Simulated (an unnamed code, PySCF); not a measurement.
# C5H5NO3: results and run times by method

C5H5NO3 (SMILES COC(=O)c1cnoc1) has 14 atoms, and is taken here as neutral and with spin multiplicity 1. An NMR calculation at the PBE0/pcSseg-1 level (178 basis functions) took 24 s in PySCF, on 1 thread of an Arm Neoverse V1.

Neighbour distances include: N–O 1.35 Å, C–O 1.20 to 1.42 Å, C–N 1.30 Å, C–C 1.37 to 1.47 Å. NMR calculations, run with PySCF 2.14.0 (with in-house routines). Settings: density fitting. Each run used 1 thread of an Arm Neoverse V1.

| Method | Basis | Mean C shielding (ppm) | Mean H shielding (ppm) | HOMO–LUMO gap (eV) | Wall time | Notes |
| --- | --- | --- | --- | --- | --- | --- |
| LDA | 6-31G-J (128 functions) | 55.3 | 26.41 | 4.26 | 24 s |  |
| PBE0 | pcSseg-1 (178 functions) | 53.0 | 25.70 | 6.86 | 24 s | also field gradients |

No ratio is drawn from the two times, since the runs differ in settings.

Neighbour distances include: N–O 1.35 Å, C–O 1.20 to 1.42 Å, C–N 1.30 Å, C–C 1.37 to 1.47 Å. Single point, computed with the unnamed code. Settings: def2-SVP (151 functions); no search from other starts. r²SCAN-D4 result: energy −473.31471 hartree.

The r²SCAN-D4/def2-SVP run was launched with `dft run input.yaml --threads 4 --pin off --max-ram 7830MiB --events-out events.jsonl --progress --plain --runs-dir runs`.

Times are wall-clock times, each measured once on a shared host, where other jobs can slow it. The unnamed code was a development build of December 2026. Results belong to these settings; their convergence is not shown here.
